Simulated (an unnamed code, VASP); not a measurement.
# Mg2C3: results and run times by method

The system is a crystal of composition Mg2C3. A run at the r²SCAN level (10 atoms, 8×8×6 k mesh) finished in 64 s in the unnamed code, on 1 thread of an Arm Neoverse V1.

Starting cell: 10 atoms, space group C2/c, edges of 5.419, 5.419 and 6.430 Å, angles of 125.4°, 125.4° and 47.9°, 10.85 Å³ per atom. Relaxation of cell and atoms, run with VASP 6.6.1. Settings: plane waves to 600 eV with PAW (C, Mg); an 8×8×6 k mesh; no spin polarisation; PBE. Result: relaxed volume 10.79 Å³/atom, no gap.

Another cell: 10 atoms, space group C2/c, edges of 5.398, 5.398 and 6.409 Å, angles of 124.9°, 124.9° and 48.1°, 10.83 Å³ per atom. Single point with forces and stress, run with the unnamed code. Settings: plane waves to 500 eV with PAW; an 8×8×6 k mesh; no spin polarisation. r²SCAN took 64 s on 1 thread of an Arm Neoverse V1. Result: no gap, pressure −2.2 GPa, largest force 0.243 eV/Å.

The r²SCAN run was launched with `dft run input.yaml --threads 1 --pin off --max-ram 2560MiB --backend cpu --events-out ev --progress --plain --runs-dir out`.

Each time is the wall time of a single run on a host shared with other jobs, which makes it rough. The unnamed code was a development build of December 2026, and later builds may differ in speed. Results belong to these settings; their convergence is not shown here.
